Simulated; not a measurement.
# The cost of calculations on Ru2AlB3

The system is a crystal of composition Ru2AlB3. A relaxation of cell and atoms at the r²SCAN level (6 atoms, 10×8×10 k mesh) took 5.0 min, on 1 thread of an Intel Xeon Platinum 8488C (Sapphire Rapids).

Starting cell: 6 atoms, space group Amm2, edges of 4.008, 4.008 and 4.132 Å, angles of 90°, 119° and 90°, 9.67 Å³ per atom. Relaxation of cell and atoms, computed with an electronic-structure code. Settings: plane waves to 500 eV with PAW; a 10×8×10 k mesh; no spin polarisation. r²SCAN took 5.0 min on 1 thread of an Intel Xeon Platinum 8488C (Sapphire Rapids). Result: relaxed volume 9.80 Å³/atom, gap 0.11 eV.

Starting cell: 6 atoms, space group Amm2, edges of 4.025, 4.025 and 4.149 Å, angles of 90°, 119° and 90°, 9.80 Å³ per atom. Relaxation of cell and atoms, computed with an electronic-structure code. Further output: fields on a grid. Settings: plane waves to 420 eV with PAW; a 10×8×10 k mesh; no spin polarisation. PBE took 3.9 min on 1 thread of an Arm Neoverse V1. Result: relaxed volume 9.93 Å³/atom, gap 0.04 eV.

The r²SCAN run was launched with `dft run input.yaml --threads 1 --pin off --max-ram 2560MiB --backend cpu --events-out ev --progress --plain --runs-dir out`.

Times are wall-clock times, each measured once on a host shared with other jobs, which makes it rough. The program was a development build of December 2026, and later builds may differ in speed. Gaps are read on the k mesh, which can miss the band edges. Results belong to these settings; their convergence is not shown here.
